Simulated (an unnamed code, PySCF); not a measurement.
# P2H4 at 5 levels of theory: results, times and hardware

P2H4 (SMILES P=[PH3]) has 6 atoms, and is taken here as neutral and with spin multiplicity 1. A run at the CCSD(T)/ma-def2-TZVP level (106 basis functions) needed 21 s in PySCF, on 1 thread of an Arm Neoverse V1.

Neighbour distances: P–P 2.09 Å, P–H 1.41 to 1.43 Å. Single points, run with PySCF 2.14.0 (with in-house routines). Settings: ma-def2-TZVP (106 functions). Each run used 1 thread of an Arm Neoverse V1.
- HF (density fitting): 0.40 s; energy −683.77737 hartree, HOMO–LUMO gap 8.73 eV, dipole 3.97 D
- M06-2X (density fitting): 3.4 s; energy −685.03170 hartree, HOMO–LUMO gap 6.22 eV, dipole 3.46 D
- MP2 (10 frozen orbitals): 1.9 s; energy −684.08435 hartree, correlation energy −0.30694 hartree
- CCSD(T) (10 frozen orbitals): 21 s; energy −684.14273 hartree, correlation energy −0.36532 hartree

No ratio to HF is drawn for M06-2X, MP2 or CCSD(T), since the runs differ in settings. MP2 gives 84 % of the correlation energy of CCSD(T).

Another geometry was used too. Neighbour distances: P–P 2.04 Å, P–H 1.38 to 1.41 Å. Single point, computed with the unnamed code. Settings: def2-SVP (56 functions); no search from other starts. r²SCAN-D4 result: energy −684.78262 hartree.

The r²SCAN-D4/def2-SVP run was launched with `dft run input.yaml --threads 2 --pin off --max-ram 4350MiB --events-out events.jsonl --progress --plain --runs-dir runs`.

Times are wall-clock times, each measured once on a shared host, where other jobs can slow it. Results belong to these settings; their convergence is not shown here.
